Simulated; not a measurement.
# Timings for AlSnH2ClF: HF and r²SCAN

AlSnH2ClF has 6 atoms, and is taken here with a charge of −1 and with spin multiplicity 1. A run at the r²SCAN-D4/def2-SVPD level (122 basis functions) finished in 3.6 s, on 2 threads of an Intel Xeon Platinum 8375C (Ice Lake). Every run below took under ten seconds.

Neighbour distances: Al–Sn 2.50 Å, Al–Cl 2.17 Å, Al–H 1.66 Å, F–H 0.98 Å. No bond of normal length joins AlSnHCl and HF, which come within 1.86 Å. Single points, run with an electronic-structure code. Hardware for each run: 2 threads of an Intel Xeon Platinum 8375C (Ice Lake).

| Method | Basis | Energy (hartree) | HOMO–LUMO gap (eV) | Wall time | Notes |
| --- | --- | --- | --- | --- | --- |
| r²SCAN-D4 | def2-SVPD (122 functions) | −1017.77381 | 0.11 | 3.6 s | no search from other starts; core potential |
| HF | STO-3G (52 functions) | −6755.90808 | – | 1.4 s |  |

No cost ratio is given, since the runs differ in settings. The highest filled level lies above zero in at least one run, where the extra charge is then held only by the finite basis.

The r²SCAN-D4/def2-SVPD run was launched with `dft run input.yaml --threads 2 --pin off --max-ram 4350MiB --events-out events.jsonl --progress --plain --runs-dir runs`.

Times are wall-clock times, each measured once on a host shared with other jobs, which makes it rough. The times of the program are those of a development build of December 2026. Unless noted, its times include a search for a lower state from other starts. Results belong to these settings; their convergence is not shown here.
